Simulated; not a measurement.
# How long does CCSD(T) take for C5H7ClSi?

C5H7ClSi (SMILES [SiH3]C1=CCC=C1Cl) has 14 atoms, and is taken here as neutral and with spin multiplicity 1. A run at the CCSD(T)/def2-SVP level (141 basis functions) needed 82 s, on 2 threads of an AMD EPYC (Zen 3). Every run below took under five minutes.

Neighbour distances include: C–Cl 1.74 Å, Si–C 1.88 Å, C–C 1.35 to 1.50 Å, Si–H 1.49 Å. Single points, computed with an electronic-structure code. Hardware for each run: 2 threads of an AMD EPYC (Zen 3).

| Method | Basis | Energy (hartree) | Correlation energy (hartree) | Wall time | Notes |
| --- | --- | --- | --- | --- | --- |
| MP2 | def2-TZVPP (337 functions) | −943.01269 | −1.11239 | 48 s | 15 frozen orbitals |
| CCSD(T) | def2-SVP (141 functions) | −942.42550 | −0.99636 | 82 s | 15 frozen orbitals |

No ratio is drawn from the two times, since the runs differ in settings.

Another geometry was used too. Neighbour distances include: C–Cl 1.71 Å, Si–C 1.88 Å, C–C 1.34 to 1.49 Å, Si–H 1.46 Å. Single point, computed with an electronic-structure code. Settings: def2-SVP (141 functions); no search from other starts. r²SCAN-D4 took 10 s on 2 threads of an AMD EPYC (Zen 3). Result: energy −943.84871 hartree, HOMO–LUMO gap 4.00 eV.

The CCSD(T)/def2-SVP run was launched with `dft run input.yaml --threads 2 --pin off --max-ram 5220MiB --events-out events.jsonl --progress --plain --runs-dir runs`.

Times are wall-clock times, each measured once on a shared host, where other jobs can slow it. The times of the program are those of a development build of December 2026. Unless noted, its times include a search for a lower state from other starts. The results hold for the settings shown, and need not be converged.
